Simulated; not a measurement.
# GeSi2HF2: results and run times by method

GeSi2HF2 (SMILES [F][Ge]=[Si](F)[SiH]) has 6 atoms, and is taken here as neutral and with spin multiplicity 2. A run at the r²SCAN-D4/def2-SVP level (101 basis functions) needed 2.6 s, on 2 threads of an Intel Xeon 6975P-C (Granite Rapids).

Neighbour distances include: Ge–Si 2.40 Å, Ge–F 1.87 Å, Si–Si 2.26 Å, Si–F 1.69 Å. Single points, run with an electronic-structure code. Settings: unrestricted. Hardware for each run: 2 threads of an Intel Xeon 6975P-C (Granite Rapids).

| Method | Basis | Energy (hartree) | Wall time | Notes |
| --- | --- | --- | --- | --- |
| r²SCAN-D4 | def2-SVP (101 functions) | −2855.51034 | 2.6 s | no search from other starts |
| HF | STO-3G (47 functions) | −2819.48614 | 1.1 s |  |

No cost ratio is given, since the runs differ in settings. ⟨S²⟩ of the unrestricted determinant reaches 1.25, against 0.75 for a pure spin state.

The r²SCAN-D4/def2-SVP run was launched with `dft run input.yaml --threads 2 --pin off --max-ram 4350MiB --events-out events.jsonl --progress --plain --runs-dir runs`.

Each time is the wall time of a single run on a host shared with other jobs, which makes it rough. The program was a development build of December 2026, and later builds may differ in speed. Unless noted, its times include a search for a lower state from other starts. Results belong to these settings; their convergence is not shown here.
